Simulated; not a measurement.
# C6: results and run times by method

C6 has 6 atoms, and is taken here as neutral and with spin multiplicity 1. A run at the CCSD(T)/def2-TZVPP level (186 basis functions) finished in 62 s, on 2 threads of an Arm Neoverse V1, building on an earlier run. Every run below took under five minutes.

Neighbour distances: C–C 1.33 to 1.89 Å. Single points, computed with an electronic-structure code. Settings: no search from other starts. Each one ran with 2 threads of an Arm Neoverse V1.

| Method | Basis | Energy (hartree) | Correlation energy (hartree) | HOMO–LUMO gap (eV) | Wall time | Notes |
| --- | --- | --- | --- | --- | --- | --- |
| LDA | def2-TZVP (186 functions) | −226.27148 | – | 2.38 | 1.2 s | started from an earlier run |
| revPBE-D4 | def2-TZVP (186 functions) | −228.32192 | – | 2.29 | 2.1 s | started from an earlier run |
| r²SCAN-D4 | def2-TZVP (186 functions) | −228.21225 | – | 2.54 | 4.6 s | started from an earlier run |
| HF | 6-31G (54 functions) | −226.66212 | – | 10.79 | 0.30 s |  |
| PBE0-D4 | def2-TZVP (186 functions) | −228.06204 | – | 4.28 | 2.9 s | started from an earlier run |
| r²SCANh-D4 | def2-TZVP (186 functions) | −228.19341 | – | 3.30 | 5.0 s | started from an earlier run |
| ωB97M-V | def2-TZVP (186 functions) | −228.27197 | – | 8.66 | 8.5 s | started from an earlier run |
| PBE-QIDH | def2-TZVP (186 functions) | −228.00290 | – | – | 5.5 s | 6 frozen orbitals; started from an earlier run |
| MP2 | def2-TZVP (186 functions) | −227.76455 | −0.88355 | – | 2.7 s | 6 frozen orbitals; started from an earlier run |
| RPA@PBE | def2-TZVP (186 functions) | −228.17948 | −1.36359 | – | 4.8 s | 6 frozen orbitals; started from an earlier run |
| CCSD(T) | def2-TZVPP (186 functions) | −227.82615 | −0.94515 | – | 62 s | 6 frozen orbitals; started from an earlier run |

No ratio to LDA/def2-TZVP is drawn for the higher levels, because of different settings or a start from an earlier run.

The CCSD(T)/def2-TZVPP run was launched with `dft run in.yaml --threads 2 --pin off --events-out ev --progress --plain --max-ram 4352MiB`.

Times are wall-clock times, each measured once on a host shared with other jobs, which makes it rough. The program was a development build of December 2026, and later builds may differ in speed. The results hold for the settings shown, and need not be converged.
